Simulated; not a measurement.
# CLiN: results and run times by method

CLiN has 3 atoms, and is taken here as neutral and with spin multiplicity 1. A run at the CCSD(T)/def2-QZVPP level (149 basis functions) needed 8.7 s, on 1 thread of an Arm Neoverse V1. Every run below took under ten seconds.

Neighbour distances: C–N 1.18 Å, Li–N 1.83 Å, Li–C 2.12 Å. Single points, computed with an electronic-structure code. Hardware for each run: 1 thread of an Arm Neoverse V1.
- PBE0 (def2-TZVPD, 91 functions; also forces): 1.3 s; energy −100.27968 hartree, HOMO–LUMO gap 6.06 eV, dipole 6.87 D
- CCSD(T) (def2-QZVPP, 149 functions; 2 frozen orbitals): 8.7 s; energy −100.24111 hartree, correlation energy −0.41879 hartree

No cost ratio is given, since the runs differ in settings.

Another geometry was used too. Neighbour distances: C–N 1.17 Å, Li–N 1.77 Å, Li–C 1.97 Å. Single point, run with an electronic-structure code. Settings: def2-SVP (37 functions); no search from other starts. r²SCAN-D4 took 0.82 s on 1 thread of an Arm Neoverse V1. Result: energy −100.23459 hartree.

The CCSD(T)/def2-QZVPP run was launched with `dft run input.yaml --threads 1 --pin off --max-ram 2610MiB --events-out events.jsonl --progress --plain --runs-dir runs`.

Each time is the wall time of a single run on a host shared with other jobs, which makes it rough. The program was a development build of December 2026, and later builds may differ in speed. Unless noted, its times include a search for a lower state from other starts. Results belong to these settings; their convergence is not shown here.
